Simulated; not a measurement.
# What HF and r²SCAN cost for C3H10BGeN

C3H10BGeN (SMILES BN[CH]1C[CH2][GeH2]1) has 16 atoms, and is taken here as neutral and with spin multiplicity 1. A run at the r²SCAN-D4/def2-SVP level (152 basis functions) finished in 2.7 s, on 4 threads of an Arm Neoverse V1. Every run below took under ten seconds.

Neighbour distances include: Ge–C 2.00 to 2.01 Å, C–N 1.44 Å, C–C 1.54 Å, B–N 1.37 Å. Single points, run with an electronic-structure code. Hardware for each run: 4 threads of an Arm Neoverse V1.

| Method | Basis | Energy (hartree) | Wall time | Notes |
| --- | --- | --- | --- | --- |
| r²SCAN-D4 | def2-SVP (152 functions) | −2276.39608 | 2.7 s | no search from other starts |
| HF | STO-3G (53 functions) | −2247.95685 | 0.26 s |  |

No cost ratio is given, since the runs differ in settings.

The r²SCAN-D4/def2-SVP run was launched with `dft run input.yaml --threads 4 --pin off --max-ram 7830MiB --events-out events.jsonl --progress --plain --runs-dir runs`.

Times are wall-clock times, each measured once on a host shared with other jobs, which makes it rough. The program was a development build of December 2026, and later builds may differ in speed. Unless noted, its times include a search for a lower state from other starts. Results belong to these settings; their convergence is not shown here.
